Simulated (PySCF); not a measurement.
# What ωB97X and PBE0 cost for C6H11O3

C6H11O3 (SMILES C=C(C)COC(C)([O-])O) has 20 atoms, and is taken here with a charge of −1 and with spin multiplicity 1. An NMR calculation at the PBE0/pcSseg-1 level (208 basis functions) needed 26 s in PySCF, on 1 thread of an AMD EPYC 7R43 (Zen 3). Every run below took under a minute.

Neighbour distances: C–O 1.28 to 1.50 Å, C–C 1.34 to 1.53 Å, O–H 0.96 Å, C–H 1.10 to 1.11 Å. NMR calculation, computed with PySCF 2.14.0 (with in-house routines). Settings: pcSseg-1 (208 functions); density fitting. PBE0 took 26 s on 1 thread of an AMD EPYC 7R43 (Zen 3). Result: mean C shielding 98.4 ppm, mean H shielding 28.88 ppm, HOMO–LUMO gap 5.25 eV.

The geometry is the same as above. Single point, computed with PySCF 2.14.0 (with in-house routines). Settings: ma-def2-SVP (217 functions); density fitting. ωB97X-D3(BJ) took 16 s on 1 thread of an AMD EPYC 7R43 (Zen 3). Result: energy −460.79774 hartree, HOMO–LUMO gap 8.19 eV.

Times are wall-clock times, each measured once on a shared host, where other jobs can slow it. Results belong to these settings; their convergence is not shown here.
